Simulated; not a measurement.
# The cost of calculations on C3H2S

C3H2S (SMILES C=C=C=S) has 6 atoms, and is taken here as neutral and with spin multiplicity 3, which need not be its ground state. A run at the PBE0-DH/cc-pVTZ level (152 basis functions) needed 14 s, on 2 threads of an Arm Neoverse V1. Every run below took under a minute.

Neighbour distances: C–S 1.56 Å, C–C 1.27 to 1.31 Å, C–H 1.09 Å. Single points with forces, computed with an electronic-structure code. Settings: unrestricted. Hardware for each run: 2 threads of an Arm Neoverse V1.

| Method | Basis | Energy (hartree) | Dipole (D) | Wall time | Notes |
| --- | --- | --- | --- | --- | --- |
| PBEsol-D3(BJ)-ATM | pcseg-2 (152 functions) | −512.20581 | 1.05 | 3.8 s |  |
| PBE0-DH | cc-pVTZ (152 functions) | −513.33411 | – | 14 s | 8 frozen orbitals |

No ratio is drawn from the two times, since the runs differ in settings.

Another geometry was used too. Neighbour distances: C–S 1.58 Å, C–C 1.27 to 1.32 Å, C–H 1.09 Å. Single point, run with an electronic-structure code. Settings: def2-TZVPD (175 functions); unrestricted. PBE0 took 6.3 s on 2 threads of an Arm Neoverse V1. Result: energy −513.35841 hartree.

The PBE0-DH/cc-pVTZ run was launched with `dft run in.yaml --threads 2 --pin off --events-out ev --progress --plain --max-ram 4352MiB`.

Each time is the wall time of a single run on a host shared with other jobs, which makes it rough. The times of the program are those of a development build of December 2026. Unless noted, its times include a search for a lower state from other starts. Results belong to these settings; their convergence is not shown here.
